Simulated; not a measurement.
# The cost of calculations on Ga3Sb3H12

Ga3Sb3H12 has 18 atoms, and is taken here as neutral and with spin multiplicity 1. A run at the CCSD(T)/def2-SVP level (234 basis functions) took 7.5 s, on one NVIDIA H100 GPU and 2 threads of an AMD EPYC 7R13 (Zen 3), building on an earlier run. Every run below took under ten seconds.

Neighbour distances: Ga–Sb 2.71 Å, Sb–H 1.72 Å, Ga–H 1.58 Å. Single points, run with an electronic-structure code. Settings: no search from other starts; core potential; started from an earlier run. Each one ran with one NVIDIA H100 GPU and 2 threads of an AMD EPYC 7R13 (Zen 3).

| Method | Basis | Energy (hartree) | Correlation energy (hartree) | HOMO–LUMO gap (eV) | Dipole (D) | Wall time | Notes |
| --- | --- | --- | --- | --- | --- | --- | --- |
| PBE-D4 | def2-TZVP (366 functions) | −6501.66705 | – | 4.10 | – | 2.1 s |  |
| r²SCAN-D4 | def2-TZVP (366 functions) | −6502.81442 | – | 4.48 | 1.17 | 3.6 s | also forces |
| PBE0-D4 | def2-TZVP (366 functions) | −6501.83481 | – | 5.77 | – | 4.6 s |  |
| r²SCANh-D4 | def2-TZVP (366 functions) | −6502.74643 | – | 5.08 | – | 3.4 s |  |
| B2PLYP | def2-TZVP (366 functions) | −6500.79503 | – | – | – | 5.0 s | 39 frozen orbitals |
| MP2 | def2-TZVP (366 functions) | −6496.29309 | −1.77440 | – | – | 3.5 s | 39 frozen orbitals |
| RPA@PBE | def2-TZVP (366 functions) | −6497.03555 | −2.67140 | – | – | 5.0 s | 39 frozen orbitals |
| CCSD(T) | def2-SVP (234 functions) | −6494.90260 | −1.15816 | – | – | 7.5 s | 39 frozen orbitals |

No ratio to PBE-D4/def2-TZVP is drawn for the higher levels, because of different settings or a start from an earlier run.

The CCSD(T)/def2-SVP run was launched with `dft run in.yaml --threads 2 --pin off --events-out ev --progress --plain --max-ram 31744MiB --backend cuda --devices 0, --max-vram 18GiB`.

Times are wall-clock times, each measured once on a shared host, where other jobs can slow it. Other jobs may have used the GPU too. The times of the program are those of a development build of December 2026. Results belong to these settings; their convergence is not shown here.
